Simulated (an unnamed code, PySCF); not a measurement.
# CH4AlBrO: results and run times by method

CH4AlBrO (SMILES C[O][AlH][Br]) has 8 atoms, and is taken here as neutral and with spin multiplicity 1. A run at the CCSD(T)/def2-TZVPP level (208 basis functions) finished in 80 s in the unnamed code, on 4 threads of an Arm Neoverse V2.

Neighbour distances include: Al–Br 2.26 Å, Al–O 1.67 Å, C–O 1.40 Å, Al–H 1.56 Å. Single points, run with the unnamed code. Each one ran with 4 threads of an Arm Neoverse V2.

| Method | Basis | Energy (hartree) | Correlation energy (hartree) | HOMO–LUMO gap (eV) | Dipole (D) | Wall time | Notes |
| --- | --- | --- | --- | --- | --- | --- | --- |
| BLYP-D4 | def2-TZVPP (208 functions) | −2932.48937 | – | 5.34 | – | 1.6 s |  |
| revPBE-D4 | def2-TZVPP (208 functions) | −2932.18266 | – | 5.36 | – | 1.6 s |  |
| B97M-V | def2-TZVPP (208 functions) | −2931.94330 | – | 5.88 | – | 8.0 s |  |
| r²SCAN-D4 | def2-TZVPP (208 functions) | −2932.38246 | – | 5.98 | 1.09 | 4.4 s | also forces |
| HSE06-D4 | def2-TZVPP (208 functions) | −2931.93697 | – | 6.77 | – | 2.7 s |  |
| LC-ωPBE | def2-TZVPP (208 functions) | −2931.97800 | – | 12.37 | – | 2.1 s |  |
| PBE0-D4 | def2-TZVPP (208 functions) | −2931.94476 | – | 7.54 | – | 2.5 s |  |
| PBE-QIDH | def2-TZVPP (208 functions) | −2931.53080 | – | – | – | 4.1 s | 16 frozen orbitals |
| MP2 | def2-QZVPP (393 functions) | −2930.74551 | −1.11490 | – | – | 15 s | 16 frozen orbitals |
| RPA@PBE | def2-TZVPP (208 functions) | −2930.72477 | −1.20840 | – | – | 4.5 s | 16 frozen orbitals |
| CCSD(T) | def2-TZVPP (208 functions) | −2930.38340 | −0.81505 | – | – | 80 s | 16 frozen orbitals |

At the same numerical settings on the same kind of machine, PBE-QIDH/def2-TZVPP took about 2.5 times as long as BLYP-D4/def2-TZVPP, RPA@PBE/def2-TZVPP about 2.7 times and CCSD(T)/def2-TZVPP about 49 times. No ratio to BLYP-D4/def2-TZVPP is drawn for r²SCAN-D4/def2-TZVPP or MP2/def2-QZVPP, since the runs differ in settings.

Neighbour distances include: Al–Br 2.26 Å, Al–O 1.67 Å, C–O 1.40 Å, Al–H 1.56 Å. Single points, computed with PySCF 2.14.0. Each run used 1 thread of an Intel Xeon at 2.7 GHz.

| Method | Basis | Energy (hartree) | HOMO–LUMO gap (eV) | Dipole (D) | Notes |
| --- | --- | --- | --- | --- | --- |
| SVWN5 | 6-311G** (130 functions) | −2926.91446 | 5.23 | 1.33 | also forces |
| TPSS | 3-21G (61 functions) | −2917.96486 | 5.35 | 1.78 | also forces |
| HF | def2-SVP (98 functions) | −2929.02844 | 13.49 | 1.11 | also forces |
| PBE0 | def2-SVP (98 functions) | −2931.40474 | 7.58 | 1.14 | also forces |
| B2PLYP | 6-31G (66 functions) | −2931.26489 | – | – | 16 frozen orbitals |

The CCSD(T)/def2-TZVPP run was launched with `dft run in.yaml --threads 4 --pin off --events-out ev --progress --plain --max-ram 10444MiB`.

Each time is the wall time of a single run on a host shared with other jobs, which makes it rough. The times of the unnamed code are those of a development build of December 2026. Unless noted, its times include a search for a lower state from other starts. Results belong to these settings; their convergence is not shown here.
